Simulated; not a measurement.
# The cost of calculations on CrO3Cl

CrO3Cl has 5 atoms, and is taken here with a charge of −1 and with spin multiplicity 3, which need not be its ground state. A run at the PBE0-D4/def2-TZVPD level (214 basis functions) needed 29 s, on 4 threads of an Arm Neoverse V1. Every run below took under a minute.

Neighbour distances: Cr–Cl 2.24 Å, Cr–O 1.57 Å. Single points, computed with an electronic-structure code. Settings: def2-TZVPD (214 functions); unrestricted; no search from other starts. Each one ran with 4 threads of an Arm Neoverse V1.
- PBE-D4 (started from an earlier run): 13 s; energy −1729.98020 hartree
- r²SCAN-D4 (started from an earlier run): 27 s; energy −1730.43549 hartree
- PBE0-D4: 29 s; energy −1729.93962 hartree

No ratio to PBE-D4 is drawn for r²SCAN-D4 or PBE0-D4, because of different settings or a start from an earlier run. The highest filled level lies above zero in at least one run, where the extra charge is then held only by the finite basis.

The PBE0-D4 run was launched with `dft run in.yaml --threads 4 --pin off --events-out ev --progress --plain --max-ram 3916MiB`.

Times are wall-clock times, each measured once on a host shared with other jobs, which makes it rough. The times of the program are those of a development build of December 2026. The results hold for the settings shown, and need not be converged.
